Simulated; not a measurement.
# Timings for Si2H4OClF: LDA, CCSD(T) and more

Si2H4OClF (SMILES F[SiH](Cl)O[SiH3]) has 9 atoms, and is taken here as neutral and with spin multiplicity 1. A run at the CCSD(T)/def2-TZVPP level (244 basis functions) finished in 2.0 min, on 4 threads of an Arm Neoverse V2. Every run below took under five minutes.

Neighbour distances: Si–Cl 2.04 Å, Si–F 1.58 Å, Si–O 1.60 to 1.65 Å, Si–H 1.47 to 1.48 Å. Single points, computed with an electronic-structure code. Hardware for each run: 4 threads of an Arm Neoverse V2.

| Method | Basis | Energy (hartree) | Correlation energy (hartree) | HOMO–LUMO gap (eV) | Dipole (D) | Wall time | Notes |
| --- | --- | --- | --- | --- | --- | --- | --- |
| LDA | def2-TZVPP (244 functions) | −1211.97922 | – | 6.79 | – | 1.1 s |  |
| revPBE-D4 | def2-TZVPP (244 functions) | −1216.72550 | – | 7.05 | – | 1.9 s |  |
| B97M-V | def2-TZVPP (244 functions) | −1216.66000 | – | 7.62 | – | 7.0 s |  |
| r²SCAN-D4 | def2-TZVPP (244 functions) | −1216.82801 | – | 7.78 | 1.34 | 4.2 s | also forces |
| HSE06-D4 | def2-TZVPP (244 functions) | −1216.38636 | – | 8.54 | – | 3.1 s |  |
| LC-ωPBE | def2-TZVPP (244 functions) | −1216.57975 | – | 14.33 | – | 2.3 s |  |
| PBE0-D4 | def2-TZVPP (244 functions) | −1216.41518 | – | 9.32 | – | 2.8 s |  |
| B2PLYP | def2-TZVPP (244 functions) | −1216.51895 | – | – | – | 4.6 s | 17 frozen orbitals |
| MP2 | def2-QZVPP (444 functions) | −1215.37902 | −0.99201 | – | – | 15 s | 17 frozen orbitals |
| RPA@PBE | def2-TZVPP (244 functions) | −1215.75791 | −1.48300 | – | – | 4.1 s | 17 frozen orbitals |
| CCSD(T) | def2-TZVPP (244 functions) | −1215.33209 | −0.98595 | – | – | 2.0 min | 17 frozen orbitals |

At the same numerical settings on the same kind of machine, B2PLYP/def2-TZVPP took about 4.1 times as long as LDA/def2-TZVPP, RPA@PBE/def2-TZVPP about 3.7 times and CCSD(T)/def2-TZVPP about 110 times. No ratio to LDA/def2-TZVPP is drawn for r²SCAN-D4/def2-TZVPP or MP2/def2-QZVPP, since the runs differ in settings.

The CCSD(T)/def2-TZVPP run was launched with `dft run in.yaml --threads 4 --pin off --events-out ev --progress --plain --max-ram 10444MiB`.

Each time is the wall time of a single run on a shared host, where other jobs can slow it. The times of the program are those of a development build of December 2026. Unless noted, its times include a search for a lower state from other starts. Results belong to these settings; their convergence is not shown here.
